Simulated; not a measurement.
# C2H6AlClO at 2 levels of theory: results, times and hardware

C2H6AlClO (SMILES C[O][AlH][CH2]Cl) has 11 atoms, and is taken here as neutral and with spin multiplicity 1. A geometry optimisation at the B3LYP/def2-SVP level (108 basis functions) needed 75 s, on 2 threads of an Intel Xeon 6975P-C (Granite Rapids).

Neighbour distances at the start include: C–Cl 1.75 Å, Al–O 1.86 Å, Al–C 2.03 Å, C–O 1.34 Å. Geometry optimisations, computed with an electronic-structure code. Settings: def2-SVP (108 functions).
- PBE-D4: 45 s on 4 threads of an Arm Neoverse V1; energy −856.85601 hartree, dipole 2.12 D
- B3LYP: 75 s on 2 threads of an Intel Xeon 6975P-C (Granite Rapids); energy −857.40995 hartree, dipole 2.11 D

No cost ratio is given, since the runs differ in hardware and settings.

The B3LYP run was launched with `dft run input.yaml --threads 2 --pin off --max-ram 3072MiB --backend cpu --events-out ev --progress --plain --runs-dir out`.

Times are wall-clock times, each measured once on a host shared with other jobs, which makes it rough. The program was a development build of December 2026, and later builds may differ in speed. Unless noted, its times include a search for a lower state from other starts. Results belong to these settings; their convergence is not shown here.
